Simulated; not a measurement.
# How long does r²SCAN take for BaHfO3?

The system is a crystal of composition BaHfO3. A relaxation of cell and atoms at the r²SCAN+rVV10 level (10 atoms, 6×6×6 k mesh) took 1.8 min, on 4 threads of an Arm Neoverse V1. Every run below took under five minutes.

Starting cell: 10 atoms, space group R-3c, edges of 5.878 Å, angles of 60°, 14.36 Å³ per atom. Relaxation of cell and atoms, run with an electronic-structure code. Settings: plane waves to 500 eV with PAW; a 6×6×6 k mesh; no spin polarisation. r²SCAN+rVV10 took 1.8 min on 4 threads of an Arm Neoverse V1. Result: relaxed volume 14.45 Å³/atom, gap 4.19 eV.

Starting cell: 10 atoms, edges of 5.948 Å, angles of 60°, 14.88 Å³ per atom. Relaxation of cell and atoms, computed with an electronic-structure code. Settings: plane waves to 420 eV with PAW; a 6×6×6 k mesh; no spin polarisation. PBE took 2.5 min on 1 thread of an Arm Neoverse V2. Result: relaxed volume 14.88 Å³/atom, gap 3.62 eV.

The r²SCAN+rVV10 run was launched with `dft run input.yaml --threads 4 --pin off --max-ram 4608MiB --backend cpu --events-out ev --progress --plain --runs-dir out`.

Times are wall-clock times, each measured once on a shared host, where other jobs can slow it. The times of the program are those of a development build of December 2026. Gaps are read on the k mesh, which can miss the band edges. Results belong to these settings; their convergence is not shown here.
